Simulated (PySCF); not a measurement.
What PBE and B3LYP cost for C9H10N2Se

C9H10N2Se (SMILES [Se]=C1NCCN1c1ccccc1) has 22 atoms, and is taken here as neutral and with spin multiplicity 1. An NMR calculation at the B3LYP/pcSseg-1 level (278 basis functions) needed 2.0 min in PySCF, on 1 thread of an AMD EPYC 9R14 (Zen 4).

Neighbour distances include: C–Se 1.80 Å, C–N 1.35 to 1.46 Å, C–C 1.38 to 1.53 Å, N–H 1.01 Å. NMR calculations, run with PySCF 2.14.0 (with in-house routines). Settings: pcSseg-1 (278 functions); density fitting. Each run used 1 thread of an AMD EPYC 9R14 (Zen 4).

Method  Mean C shielding (ppm)  Mean H shielding (ppm)  HOMO–LUMO gap (eV)  Wall time
PBE     63.9                    25.64                   2.83                2.6 min
B3LYP   59.6                    25.87                   4.32                2.0 min
PBE0    65.5                    25.68                   4.75                1.8 min

No ratio to PBE is drawn for B3LYP or PBE0, because of possibly different loads on the hosts. A busy host probably lengthened the runs of PBE, B3LYP and PBE0.

Each time is the wall time of a single run on a host shared with other jobs, which makes it rough. The results hold for the settings shown, and need not be converged.
